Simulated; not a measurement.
# OsPSe: results and run times by method

The system is a crystal of composition OsPSe. A relaxation of cell and atoms at the r²SCAN+rVV10 level (6 atoms, 8×8×8 k mesh) needed 4.2 min, on 2 threads of an Intel Xeon at 2.7 GHz.

Starting cell: 6 atoms, space group R-3m, edges of 8.642 Å, angles of 25.3°, 17.33 Å³ per atom. Relaxation of cell and atoms, computed with an electronic-structure code. Further output: fields on a grid. Settings: plane waves to 500 eV with PAW; an 8×8×8 k mesh; no spin polarisation. r²SCAN+rVV10 took 4.2 min on 2 threads of an Intel Xeon at 2.7 GHz. Result: relaxed volume 17.68 Å³/atom, no gap.

Starting cell: 6 atoms, edges of 8.786, 8.761 and 8.735 Å, angles of 25.1°, 24.7° and 25.1°, 17.53 Å³ per atom. Relaxation of cell and atoms, run with an electronic-structure code. Settings: plane waves to 420 eV with PAW; a 6×6×6 k mesh; no spin polarisation. PBEsol took 3.0 min on 2 threads of an Intel Xeon at 2.7 GHz. Result: relaxed volume 17.34 Å³/atom, no gap.

The r²SCAN+rVV10 run was launched with `dft run input.yaml --threads 2 --pin off --max-ram 2211MiB --backend cpu --events-out ev --progress --plain --runs-dir out`.

Each time is the wall time of a single run on a host shared with other jobs, which makes it rough. The program was a development build of December 2026, and later builds may differ in speed. The results hold for the settings shown, and need not be converged.
